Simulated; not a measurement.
# Timings for CHCl2F2Ge: HF and r²SCAN

CHCl2F2Ge (SMILES Cl[CH]Cl.[F][Ge][F]) has 7 atoms, and is taken here as neutral and with spin multiplicity 2. A run at the r²SCAN-D4/def2-SVP level (115 basis functions) finished in 5.7 s, on 2 threads of an Arm Neoverse V1. Every run below took under ten seconds.

Neighbour distances: Ge–F 1.82 to 1.83 Å, C–Cl 1.69 to 1.70 Å, C–H 1.08 Å. No bond of normal length joins CHCl2 and GeF2, which come within 2.57 Å. Single points, run with an electronic-structure code. Settings: unrestricted. Each one ran with 2 threads of an Arm Neoverse V1.

| Method | Basis | Energy (hartree) | Wall time | Notes |
| --- | --- | --- | --- | --- |
| r²SCAN-D4 | def2-SVP (115 functions) | −3234.90457 | 5.7 s | no search from other starts |
| HF | STO-3G (52 functions) | −3194.86639 | 0.99 s |  |

No cost ratio is given, since the runs differ in settings.

The r²SCAN-D4/def2-SVP run was launched with `dft run input.yaml --threads 2 --pin off --max-ram 4350MiB --events-out events.jsonl --progress --plain --runs-dir runs`.

Each time is the wall time of a single run on a host shared with other jobs, which makes it rough. The program was a development build of December 2026, and later builds may differ in speed. Unless noted, its times include a search for a lower state from other starts. Results belong to these settings; their convergence is not shown here.
